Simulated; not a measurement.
# How long does CCSD(T) take for CH5SSn?

CH5SSn (SMILES C[S][SnH2]) has 8 atoms, and is taken here as neutral and with spin multiplicity 2. A run at the CCSD(T)/def2-TZVPP level (193 basis functions) finished in 3.5 min, on 4 threads of an Arm Neoverse V2. Every run below took under five minutes.

Neighbour distances: Sn–S 2.40 Å, C–S 1.81 Å, Sn–H 1.72 to 1.73 Å, C–H 1.09 Å. Single points, computed with an electronic-structure code. Settings: unrestricted; core potential. Each run used 4 threads of an Arm Neoverse V2.

| Method | Basis | Energy (hartree) | Correlation energy (hartree) | Dipole (D) | Wall time | Notes |
| --- | --- | --- | --- | --- | --- | --- |
| BLYP-D4 | def2-TZVPP (193 functions) | −653.54312 | – | – | 2.7 s |  |
| revPBE-D4 | def2-TZVPP (193 functions) | −653.59472 | – | – | 2.3 s |  |
| B97M-V | def2-TZVPP (193 functions) | −653.51457 | – | – | 10 s |  |
| r²SCAN-D4 | def2-TZVPP (193 functions) | −653.64300 | – | 1.54 | 6.0 s | also forces |
| HSE06-D4 | def2-TZVPP (193 functions) | −653.42155 | – | – | 3.5 s |  |
| PBE0-D4 | def2-TZVPP (193 functions) | −653.43356 | – | – | 3.5 s |  |
| r²SCANh-D4 | def2-TZVPP (193 functions) | −653.62825 | – | – | 6.0 s |  |
| PBE-QIDH | def2-TZVPP (193 functions) | −653.13744 | – | – | 4.6 s | 10 frozen orbitals |
| MP2 | def2-QZVPP (359 functions) | −652.59613 | −0.90602 | – | 15 s | 10 frozen orbitals |
| RPA@PBE | def2-TZVPP (193 functions) | −652.70627 | −1.08210 | – | 4.9 s | 10 frozen orbitals |
| CCSD(T) | def2-TZVPP (193 functions) | −652.40246 | −0.72750 | – | 3.5 min | 10 frozen orbitals |

No ratio to BLYP-D4/def2-TZVPP is drawn for the higher levels, because of different settings or searches for a lower state.

The CCSD(T)/def2-TZVPP run was launched with `dft run in.yaml --threads 4 --pin off --events-out ev --progress --plain --max-ram 10444MiB`.

Each time is the wall time of a single run on a host shared with other jobs, which makes it rough. The times of the program are those of a development build of December 2026. Unless noted, its times include a search for a lower state from other starts. Results belong to these settings; their convergence is not shown here.
